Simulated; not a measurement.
# Ta8O20Cl: results and run times by method

The system is a supercell of composition Ta8O20Cl with a charge of −1 per cell. A run at the HSE06 level (29 atoms, 1×1×1 shifted k mesh) took 26 s, on 8 threads of an AMD EPYC 7R13 (Zen 3), building on an earlier run.

Cell: 29 atoms, edges of 12.505, 6.727 and 13.272 Å, angles of 68.6°, 30.1° and 81.3°, 16.82 Å³ per atom. Single points with forces, computed with an electronic-structure code. Settings: a 1×1×1 shifted k mesh; no spin polarisation. Each run used 8 threads of an AMD EPYC 7R13 (Zen 3).

| Method | Basis | Gap (eV) | Largest force (eV/Å) | Wall time | Notes |
| --- | --- | --- | --- | --- | --- |
| PBEsol | PAW (an earlier set), 550 eV | 3.02 | 0.028 | 5.3 s |  |
| r²SCAN | PAW (an earlier set), 500 eV | 3.51 | 0.160 | 6.0 s |  |
| HSE06 | PAW (an earlier set), 420 eV | 4.49 | 0.307 | 26 s | started from an earlier run; also populations and analysis of states |

No ratio to PBEsol is drawn for r²SCAN or HSE06, since the runs differ in settings.

The HSE06 run was launched with `dft run input.yaml --threads 8 --pin off --max-ram 19783MiB --backend cpu --events-out ev --progress --plain --runs-dir out`.

Each time is the wall time of a single run on a shared host, where other jobs can slow it. The program was a development build of December 2026, and later builds may differ in speed. Gaps lie between the cell's highest filled and lowest empty level on the k mesh. The 1×1×1 mesh is coarse, and a denser one would cost more. The results hold for the settings shown, and need not be converged.
